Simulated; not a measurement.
# The cost of calculations on CH7BSi2

CH7BSi2 (SMILES C[SiH]1B[SiH2]1) has 11 atoms, and is taken here as neutral and with spin multiplicity 1. A run at the CCSD(T)/def2-TZVPP level (244 basis functions) needed 9.5 min, on 2 threads of an Arm Neoverse V1. Every run below took under ten minutes.

Neighbour distances include: Si–Si 2.69 Å, Si–C 1.87 Å, B–Si 1.87 to 1.88 Å, Si–H 1.49 Å. Single points, run with an electronic-structure code. Hardware for each run: 2 threads of an Arm Neoverse V1.

| Method | Basis | Energy (hartree) | Correlation energy (hartree) | HOMO–LUMO gap (eV) | Dipole (D) | Wall time | Notes |
| --- | --- | --- | --- | --- | --- | --- | --- |
| LDA | def2-TZVPP (244 functions) | −643.10843 | – | 3.24 | – | 2.2 s |  |
| revPBE-D4 | def2-TZVPP (244 functions) | −646.01353 | – | 3.33 | – | 3.5 s |  |
| B97M-V | def2-TZVPP (244 functions) | −645.99513 | – | 3.63 | – | 17 s |  |
| r²SCAN-D4 | def2-TZVPP (244 functions) | −646.02890 | – | 3.65 | 1.95 | 8.0 s | also forces |
| BHLYP-D4 | def2-TZVPP (244 functions) | −646.08811 | – | 6.39 | – | 5.5 s |  |
| HSE06-D4 | def2-TZVPP (244 functions) | −645.78016 | – | 4.14 | – | 5.0 s |  |
| PBE0-D4 | def2-TZVPP (244 functions) | −645.79859 | – | 4.89 | – | 6.5 s |  |
| B2PLYP | def2-TZVPP (244 functions) | −645.80788 | – | – | – | 11 s | 12 frozen orbitals |
| MP2 | def2-QZVPP (464 functions) | −645.03678 | −0.56740 | – | – | 46 s | 12 frozen orbitals |
| RPA@PBE | def2-TZVPP (244 functions) | −645.37901 | −0.97982 | – | – | 9.0 s | 12 frozen orbitals |
| CCSD(T) | def2-TZVPP (244 functions) | −645.06372 | −0.61461 | – | – | 9.5 min | 12 frozen orbitals |

On like hardware and at like settings, B2PLYP/def2-TZVPP took about 4.9 times as long as LDA/def2-TZVPP, RPA@PBE/def2-TZVPP about 4.2 times and CCSD(T)/def2-TZVPP about 260 times. No ratio to LDA/def2-TZVPP is drawn for r²SCAN-D4/def2-TZVPP or MP2/def2-QZVPP, since the runs differ in settings.

The CCSD(T)/def2-TZVPP run was launched with `dft run in.yaml --threads 2 --pin off --events-out ev --progress --plain --max-ram 4352MiB`.

Times are wall-clock times, each measured once on a host shared with other jobs, which makes it rough. The times of the program are those of a development build of December 2026. Unless noted, its times include a search for a lower state from other starts. The results hold for the settings shown, and need not be converged.
